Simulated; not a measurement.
# Timings for CH6GeSi: HF and r²SCAN

CH6GeSi has 9 atoms, and is taken here with a charge of +1 and with spin multiplicity 2. A run at the r²SCAN-D4/def2-SVP level (94 basis functions) took 1.8 s, on 2 threads of an Intel Xeon 6975P-C (Granite Rapids). Every run below took under ten seconds.

Neighbour distances include: Ge–Si 2.45 Å, Ge–C 1.97 Å, Ge–H 1.51 Å, Si–H 1.48 Å. Single points, run with an electronic-structure code. Settings: unrestricted. Each one ran with 2 threads of an Intel Xeon 6975P-C (Granite Rapids).
- r²SCAN-D4 (def2-SVP, 94 functions; no search from other starts): 1.8 s; energy −2407.40572 hartree
- HF (STO-3G, 38 functions): 0.24 s; energy −2378.05043 hartree

No cost ratio is given, since the runs differ in settings.

The r²SCAN-D4/def2-SVP run was launched with `dft run input.yaml --threads 2 --pin off --max-ram 4350MiB --events-out events.jsonl --progress --plain --runs-dir runs`.

Times are wall-clock times, each measured once on a host shared with other jobs, which makes it rough. The program was a development build of December 2026, and later builds may differ in speed. Unless noted, its times include a search for a lower state from other starts. The results hold for the settings shown, and need not be converged.
